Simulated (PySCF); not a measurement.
# How long does B3LYP take for C3H6BBr?

C3H6BBr (SMILES C=CCBBr) has 11 atoms, and is taken here as neutral and with spin multiplicity 1. An NMR calculation at the B3LYP/pcSseg-2 level (291 basis functions) took 29 s in PySCF, on 1 thread of an Arm Neoverse V2. Every run below took under a minute.

Neighbour distances include: B–Br 1.91 Å, C–C 1.33 to 1.49 Å, B–C 1.56 Å, C–H 1.09 to 1.11 Å. NMR calculations, run with PySCF 2.14.0 (with in-house routines). Settings: pcSseg-2 (291 functions); density fitting.
- BLYP: 38 s on 1 thread of an Arm Neoverse V2; mean C shielding 69.9 ppm, mean H shielding 26.37 ppm, HOMO–LUMO gap 3.89 eV
- PBE: 39 s on 1 thread of an Arm Neoverse V2; mean C shielding 73.8 ppm, mean H shielding 26.07 ppm, HOMO–LUMO gap 3.88 eV
- B3LYP: 29 s on 1 thread of an Arm Neoverse V2; mean C shielding 74.0 ppm, mean H shielding 26.43 ppm, HOMO–LUMO gap 5.55 eV
- PBE0: 55 s on 1 thread of an Arm Neoverse V1; mean C shielding 78.8 ppm, mean H shielding 26.22 ppm, HOMO–LUMO gap 5.97 eV

On like hardware and at like settings, B3LYP took about 0.74 times as long as PBE. A ratio under one can come from fewer iterations or a quieter host. No ratio to PBE is drawn for PBE0, since the runs differ in hardware.

Times are wall-clock times, each measured once on a shared host, where other jobs can slow it. Results belong to these settings; their convergence is not shown here.
